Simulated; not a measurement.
# How long does CCSD(T) take for BH2O?

BH2O has 4 atoms, and is taken here with a charge of −1 and with spin multiplicity 1. A run at the CCSD(T)/def2-TZVPP level (90 basis functions) needed 2.9 s, on 1 thread of an Arm Neoverse V1. Every run below took under ten seconds.

Neighbour distances: B–O 1.43 Å, O–H 0.96 Å, B–H 1.30 Å. Single points, computed with an electronic-structure code. Settings: def2-TZVPP (90 functions). Hardware for each run: 1 thread of an Arm Neoverse V1.

| Method | Energy (hartree) | Correlation energy (hartree) | Wall time | Notes |
| --- | --- | --- | --- | --- |
| BLYP | −101.24453 | – | 0.78 s |  |
| PBE | −101.14296 | – | 0.77 s |  |
| r²SCAN | −101.20801 | – | 1.8 s |  |
| HF | −100.67972 | – | 0.28 s |  |
| B3LYP | −101.27809 | – | 0.87 s |  |
| PBE0-D4 | −101.14693 | – | 0.78 s |  |
| ωB97M-V | −101.23010 | – | 3.3 s |  |
| B2PLYP | −101.19071 | – | 1.5 s | 2 frozen orbitals |
| MP2 | −101.03810 | −0.35838 | 0.56 s | 2 frozen orbitals |
| RPA@PBE | −101.24648 | −0.58772 | 1.6 s | 2 frozen orbitals |
| CCSD(T) | −101.06969 | −0.38997 | 2.9 s | 2 frozen orbitals |

On like hardware and at like settings, ωB97M-V took about 1.8 times as long as r²SCAN, B2PLYP about 0.80 times and RPA@PBE about 0.89 times. A ratio under one can come from fewer iterations or a quieter host. No ratio to r²SCAN is drawn for the other higher levels, because of different settings or a very short run. MP2 gives 92 % of the correlation energy of CCSD(T).

The CCSD(T) run was launched with `dft run input.yaml --threads 1 --pin off --max-ram 3480MiB --events-out events.jsonl --progress --plain --runs-dir runs`.

Times are wall-clock times, each measured once on a shared host, where other jobs can slow it. The times of the program are those of a development build of December 2026. Unless noted, its times include a search for a lower state from other starts. Results belong to these settings; their convergence is not shown here.
